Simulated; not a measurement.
# Timings for CAlOSi: HF and r²SCAN

CAlOSi (SMILES [O]1[C]2=[Si][Al]12) has 4 atoms, and is taken here as neutral and with spin multiplicity 2. A run at the r²SCAN-D4/def2-SVP level (64 basis functions) took 6.3 s, on 1 thread of an Arm Neoverse V1.

Neighbour distances include: Al–Si 2.47 Å, Al–O 1.73 Å, Si–C 1.79 Å, Al–C 2.29 Å. Single points, run with an electronic-structure code. Settings: unrestricted. Each run used 1 thread of an Arm Neoverse V1.

| Method | Basis | Energy (hartree) | Wall time | Notes |
| --- | --- | --- | --- | --- |
| r²SCAN-D4 | def2-SVP (64 functions) | −644.77028 | 6.3 s | no search from other starts |
| HF | STO-3G (28 functions) | −635.71740 | 1.2 s |  |

No cost ratio is given, since the runs differ in settings. ⟨S²⟩ of the unrestricted determinant reaches 1.52, against 0.75 for a pure spin state.

The r²SCAN-D4/def2-SVP run was launched with `dft run input.yaml --threads 1 --pin off --max-ram 2610MiB --events-out events.jsonl --progress --plain --runs-dir runs`.

Times are wall-clock times, each measured once on a host shared with other jobs, which makes it rough. The program was a development build of December 2026, and later builds may differ in speed. Unless noted, its times include a search for a lower state from other starts. Results belong to these settings; their convergence is not shown here.
